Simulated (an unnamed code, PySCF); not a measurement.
# C6H5ClS: results and run times by method

C6H5ClS (SMILES Sc1ccccc1Cl) has 13 atoms, and is taken here as neutral and with spin multiplicity 1. A run at the CCSD(T)/def2-SVP level (145 basis functions) took 21 s in the unnamed code, on 4 threads of an Arm Neoverse V2.

Neighbour distances include: C–Cl 1.74 Å, C–S 1.76 Å, C–C 1.38 to 1.39 Å, S–H 1.33 Å. TDDFT calculations with polarisability, computed with PySCF 2.14.0 (with in-house routines). Settings: density fitting. Each one ran with 1 thread of an Arm Neoverse N1.

| Method | Basis | Lowest singlet excitation (eV) | HOMO–LUMO gap (eV) | Notes |
| --- | --- | --- | --- | --- |
| revPBE | 3-21G (90 functions) | 4.60 | 4.31 | 3 singlets and 2 triplets |
| PBE0 | def2-SVPD (214 functions) | 4.78 | 5.84 | 6 singlets and 2 triplets |

Another geometry was used too. Neighbour distances include: C–Cl 1.74 Å, C–S 1.76 Å, C–C 1.39 to 1.41 Å, S–H 1.35 Å. Single points, run with the unnamed code. Hardware for each run: 4 threads of an Arm Neoverse V2.

| Method | Basis | Energy (hartree) | Correlation energy (hartree) | Wall time | Notes |
| --- | --- | --- | --- | --- | --- |
| MP2 | def2-TZVPP (340 functions) | −1088.55922 | −1.31196 | 8.7 s | 16 frozen orbitals |
| CCSD(T) | def2-SVP (145 functions) | −1087.84548 | −1.14559 | 21 s | 16 frozen orbitals |

No cost ratio is given, since the runs differ in settings.

Neighbour distances include: C–Cl 1.74 Å, C–S 1.76 Å, C–C 1.38 to 1.39 Å, S–H 1.33 Å. Single point, computed with the unnamed code. Settings: def2-SVP (145 functions); no search from other starts. r²SCAN-D4 took 2.0 s on 4 threads of an Arm Neoverse V2. Result: energy −1089.41513 hartree.

The CCSD(T)/def2-SVP run was launched with `dft run input.yaml --threads 4 --pin off --max-ram 7830MiB --events-out events.jsonl --progress --plain --runs-dir runs`.

Each time is the wall time of a single run on a host shared with other jobs, which makes it rough. The unnamed code was a development build of December 2026, and later builds may differ in speed. Unless noted, its times include a search for a lower state from other starts. Results belong to these settings; their convergence is not shown here.
